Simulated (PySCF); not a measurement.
# C4H5ClOSi: results and run times by method

C4H5ClOSi (SMILES O=C1[SiH2]CC=C1Cl) has 12 atoms, and is taken here as neutral and with spin multiplicity 1. An NMR calculation at the B3LYP/pcSseg-1 level (158 basis functions) took 15 s in PySCF, on 1 thread of an Arm Neoverse V1. Every run below took under a minute.

Neighbour distances include: C–Cl 1.72 Å, Si–C 1.90 to 1.94 Å, C–O 1.21 Å, C–C 1.35 to 1.50 Å. NMR calculations, run with PySCF 2.14.0 (with in-house routines). Settings: pcSseg-1 (158 functions); density fitting. Each one ran with 1 thread of an Arm Neoverse V1.

| Method | Mean C shielding (ppm) | Mean H shielding (ppm) | HOMO–LUMO gap (eV) | Wall time |
| --- | --- | --- | --- | --- |
| BLYP | 37.3 | 27.49 | 2.55 | 24 s |
| PBE | 43.0 | 27.22 | 2.50 | 24 s |
| B3LYP | 40.6 | 27.52 | 4.49 | 15 s |
| mPW1PW91 | 45.9 | 27.39 | 4.95 | 15 s |
| ωB97X-D | 46.6 | 27.48 | 8.58 | 21 s |

On like hardware and at like settings, B3LYP took about 0.62 times as long as PBE. A ratio under one can come from fewer iterations or a quieter host. No ratio to PBE is drawn for ωB97X-D, because of possibly different loads on the hosts.

Each time is the wall time of a single run on a shared host, where other jobs can slow it. Results belong to these settings; their convergence is not shown here.
